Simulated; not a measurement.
# How long does CCSD(T) take for CH4SSe?

CH4SSe has 7 atoms, and is taken here as neutral and with spin multiplicity 1. A run at the CCSD(T)/def2-TZVPP level (177 basis functions) finished in 61 s, on 2 threads of an Arm Neoverse V1. Every run below took under five minutes.

Neighbour distances: C–Se 1.74 Å, S–H 1.34 Å, C–H 1.09 Å. No bond of normal length joins CH2Se and H2S, which come within 3.52 Å. Single points, run with an electronic-structure code. Settings: def2-TZVPP (177 functions). Hardware for each run: 2 threads of an Arm Neoverse V1.
- PBE-D4: 1.6 s; energy −2839.65428 hartree
- r²SCAN-D4: 4.2 s; energy −2840.17234 hartree
- B3LYP-D4: 2.8 s; energy −2840.30680 hartree
- PBE0-D4: 2.7 s; energy −2839.76485 hartree, HOMO–LUMO gap 3.79 eV
- ωB97M-V: 8.5 s; energy −2840.05129 hartree
- CCSD(T) (15 frozen orbitals): 61 s; energy −2838.24726 hartree, correlation energy −0.69579 hartree

At the same numerical settings on the same kind of machine, r²SCAN-D4 took about 2.5 times as long as PBE-D4, ωB97M-V about 5.2 times and CCSD(T) about 37 times.

The CCSD(T) run was launched with `dft run in.yaml --threads 2 --pin off --events-out ev --progress --plain --max-ram 4352MiB`.

Each time is the wall time of a single run on a host shared with other jobs, which makes it rough. The program was a development build of December 2026, and later builds may differ in speed. Unless noted, its times include a search for a lower state from other starts. The results hold for the settings shown, and need not be converged.
